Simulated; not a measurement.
How long does CCSD(T) take for AgCu4?

AgCu4 has 5 atoms, and is taken here with a charge of −1 and with spin multiplicity 1. A run at the CCSD(T)/def2-SVPD level (170 basis functions) finished in 2.6 min, on 4 threads of an Arm Neoverse V1, building on an earlier run.

Neighbour distances: Ag–Cu 2.52 to 2.55 Å, Cu–Cu 2.42 to 3.11 Å. Single points, computed with an electronic-structure code. Settings: no search from other starts; core potential; started from an earlier run. Each one ran with 4 threads of an Arm Neoverse V1.

Method      Basis                       Energy (hartree)  Correlation energy (hartree)  HOMO–LUMO gap (eV)  Wall time  Notes
LDA         def2-TZVPD (232 functions)  −6697.99373       –                             0.07                3.2 s
PBE-D4      def2-TZVPD (232 functions)  −6708.30469       –                             0.10                6.5 s      also forces
r²SCAN-D4   def2-TZVPD (232 functions)  −6709.23135       –                             0.26                13 s
PBE0-D4     def2-TZVPD (232 functions)  −6708.22716       –                             1.18                15 s
r²SCAN0-D4  def2-TZVPD (232 functions)  −6708.94404       –                             1.30                19 s
ωB97X-V     def2-TZVPD (232 functions)  −6708.49006       –                             4.23                31 s
MP2         def2-TZVPD (232 functions)  −6704.15197       −2.30927                      –                   17 s       36 frozen orbitals
CCSD(T)     def2-SVPD (170 functions)   −6702.53292       −1.63090                      –                   2.6 min    36 frozen orbitals

No ratio to PBE-D4/def2-TZVPD is drawn for the higher levels, since the runs differ in settings. The highest filled level lies above zero in at least one run, where the extra charge is then held only by the finite basis.

The CCSD(T)/def2-SVPD run was launched with:
    dft run in.yaml --threads 4 --pin off --events-out ev --progress --plain --max-ram 4787MiB

Times are wall-clock times, each measured once on a shared host, where other jobs can slow it. The times of the program are those of a development build of December 2026. The results hold for the settings shown, and need not be converged.
